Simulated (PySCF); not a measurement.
# Timings for C7H6F3: X3LYP and PBE0

C7H6F3 (SMILES C#CC(F)[C+](CF)C(=C)F) has 16 atoms, and is taken here with a charge of +1 and with spin multiplicity 1. An NMR calculation at the PBE0/pcSseg-1 level (200 basis functions) needed 29 s in PySCF, on 1 thread of an Intel Xeon Platinum 8488C (Sapphire Rapids). Every run below took under a minute.

Neighbour distances: C–F 1.34 to 1.35 Å, C–C 1.20 to 1.48 Å, C–H 1.06 to 1.11 Å. NMR calculations, computed with PySCF 2.14.0 (with in-house routines). Settings: density fitting. Hardware for each run: 1 thread of an Intel Xeon Platinum 8488C (Sapphire Rapids).

| Method | Basis | Mean C shielding (ppm) | Mean H shielding (ppm) | HOMO–LUMO gap (eV) | Wall time |
| --- | --- | --- | --- | --- | --- |
| PBE0 | pcSseg-1 (200 functions) | 49.9 | 24.29 | 3.96 | 29 s |
| X3LYP | cc-pVDZ (170 functions) | 66.5 | 24.64 | 3.73 | 25 s |

No cost ratio is given, since the runs differ in settings.

Each time is the wall time of a single run on a shared host, where other jobs can slow it. Results belong to these settings; their convergence is not shown here.
